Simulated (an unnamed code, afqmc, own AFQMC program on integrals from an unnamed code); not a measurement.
# TiHSCl2 at 9 levels of theory: results, times and hardware

TiHSCl2 has 5 atoms, and is taken here as neutral and with spin multiplicity 4, which need not be its ground state. A run at the AFQMC/CISD/def2-TZVP level (162 basis functions) finished in afqmc, on one NVIDIA H100 GPU and 4 threads of an AMD EPYC 7R13 (Zen 3), building on an earlier run.

Neighbour distances: Ti–Cl 2.24 to 2.35 Å, Ti–S 2.54 Å, S–H 1.36 Å. Single points, run with the unnamed code. Settings: unrestricted.

| Method | Basis | Energy (hartree) | Correlation energy (hartree) | Wall time | Hardware | Notes |
| --- | --- | --- | --- | --- | --- | --- |
| PBE | def2-TZVP (162 functions) | −2168.01308 | – | 18 s | 2 threads, AMD EPYC 7R13 (Zen 3) |  |
| r²SCAN | def2-TZVP (162 functions) | −2168.67040 | – | 34 s | 2 threads, AMD EPYC 7R13 (Zen 3) |  |
| B3LYP | def2-TZVP (162 functions) | −2168.84946 | – | 27 s | 2 threads, AMD EPYC 7R13 (Zen 3) |  |
| PBE0 | def2-TZVP (162 functions) | −2168.14117 | – | 30 s | 2 threads, AMD EPYC 7R13 (Zen 3) |  |
| ωB97M-V | def2-TZVP (162 functions) | −2168.65370 | – | 83 s | 2 threads, AMD EPYC 7R13 (Zen 3) |  |
| B2PLYP | def2-TZVP (162 functions) | −2168.13876 | – | 29 s | 2 threads, AMD EPYC 7R13 (Zen 3) | 24 frozen orbitals |
| MP2 | def2-QZVPP (333 functions) | −2166.44158 | −0.66494 | 31 s | 1 × NVIDIA H100 + 2 threads, AMD EPYC 7R13 (Zen 3) | 24 frozen orbitals |
| CCSD(T) | def2-TZVPP (204 functions) | −2166.42184 | −0.69763 | 65 s | 1 × NVIDIA H100 + 2 threads, AMD EPYC 7R13 (Zen 3) | 24 frozen orbitals |

No ratio to PBE/def2-TZVP is drawn for the higher levels, because of different hardware or settings or searches for a lower state.

The geometry is the same as above. Single point, run with afqmc (an in-house AFQMC program). Settings: def2-TZVP (162 functions); unrestricted; 25 correlated electrons; integrals made beforehand; AFQMC/CISD (phaseless, with the CISD trial state; statistical error 0.63 millihartree) on one NVIDIA H100 GPU and 4 threads of an AMD EPYC 7R13 (Zen 3). Result: energy −2166.40078 hartree.

Neighbour distances at the start: Ti–Cl 2.29 to 2.34 Å, Ti–S 2.36 Å, S–H 1.47 Å. Geometry optimisation, computed with the unnamed code. Settings: def2-SVP (90 functions); unrestricted. PBE0 took 37 s on one NVIDIA H100 GPU and 2 threads of an AMD EPYC 7R13 (Zen 3). Result: energy −2167.57665 hartree, dipole 2.41 D.

The AFQMC/CISD/def2-TZVP run was launched with `afqmc ham --method phaseless --trial cisd --walkers 400 --populations 10 --least-time 60 --time-step 0.005 --steps-per-block 50 --equilibration-blocks 40 --max-blocks 4000 --target-error 0.0003 --factor-cut 1e-05 --start spin_pure --seed 4311 --release-times 0.24,0.48,0.8,1.2 --release-step 0.04 --release-every 5 --taylor-order 6`.

Each time is the wall time of a single run on a host shared with other jobs, which makes it rough. Other jobs may have used the GPU too. The times of the unnamed code are those of a development build of December 2026. Unless noted, its times include a search for a lower state from other starts. Results belong to these settings; their convergence is not shown here.
